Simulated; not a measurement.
# The cost of calculations on C6H8S

C6H8S (SMILES C=CC1=CSCC1) has 15 atoms, and is taken here as neutral and with spin multiplicity 1. A run at the CCSD(T)/def2-SVP level (142 basis functions) finished in 26 s, on 4 threads of an Arm Neoverse V1.

Neighbour distances: C–S 1.74 to 1.83 Å, C–C 1.34 to 1.53 Å, C–H 1.09 to 1.11 Å. Single points, computed with an electronic-structure code. Hardware for each run: 4 threads of an Arm Neoverse V1.

| Method | Basis | Energy (hartree) | Correlation energy (hartree) | Wall time | Notes |
| --- | --- | --- | --- | --- | --- |
| MP2 | def2-TZVPP (340 functions) | −630.60676 | −1.15182 | 11 s | 11 frozen orbitals |
| CCSD(T) | def2-SVP (142 functions) | −630.10223 | −1.04236 | 26 s | 11 frozen orbitals |

No ratio is drawn from the two times, since the runs differ in settings.

Another geometry was used too. Neighbour distances: C–S 1.74 to 1.84 Å, C–C 1.33 to 1.53 Å, C–H 1.07 to 1.09 Å. Single point, computed with an electronic-structure code. Settings: def2-SVP (142 functions); no search from other starts. r²SCAN-D4 took 2.3 s on 4 threads of an Arm Neoverse V1. Result: energy −631.14692 hartree.

The CCSD(T)/def2-SVP run was launched with `dft run input.yaml --threads 4 --pin off --max-ram 7830MiB --events-out events.jsonl --progress --plain --runs-dir runs`.

Each time is the wall time of a single run on a shared host, where other jobs can slow it. The program was a development build of December 2026, and later builds may differ in speed. Unless noted, its times include a search for a lower state from other starts. Results belong to these settings; their convergence is not shown here.
